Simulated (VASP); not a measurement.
# How long does r²SCAN take for CeCu2Si2?

The system is a crystal of composition CeCu2Si2. A run at the r²SCAN level (5 atoms, 6×6×6 k mesh) finished in 12 min in VASP, with 1 MPI rank on an AMD EPYC 7R13 (Zen 3).

Cell: 5 atoms, space group I4/mmm, edges of 4.102, 4.102 and 5.752 Å, angles of 69.1°, 69.1° and 90°, 16.71 Å³ per atom. Single point with forces and stress, computed with VASP 6.6.1. Settings: plane waves to 600 eV with PAW (Ce, Cu, Si); a 6×6×6 k mesh; no spin polarisation. PBE took 2.4 min with 1 MPI rank on an AMD EPYC 7R13 (Zen 3). Result: no gap, pressure −1.5 GPa, largest force 0.071 eV/Å.

A busy host probably lengthened the run of PBE.

Another cell: 5 atoms, space group I4/mmm, edges of 4.136, 4.136 and 5.800 Å, angles of 69.1°, 69.1° and 90°, 17.14 Å³ per atom. Single point with forces and stress, computed with VASP 6.6.1. Settings: plane waves to 800 eV with PAW (Ce, Cu, Si); a 6×6×6 k mesh; no spin polarisation. r²SCAN took 12 min with 1 MPI rank on an AMD EPYC 7R13 (Zen 3). Result: no gap, pressure −6.0 GPa, largest force 0.032 eV/Å.

The time of r²SCAN includes a first step with PBE, which took 3.4 min.

Each step of the r²SCAN run was launched with `mpirun -np 1 vasp_std > vasp.out`.

Times are wall-clock times, each measured once on a shared host, where other jobs can slow it. The results hold for the settings shown, and need not be converged.
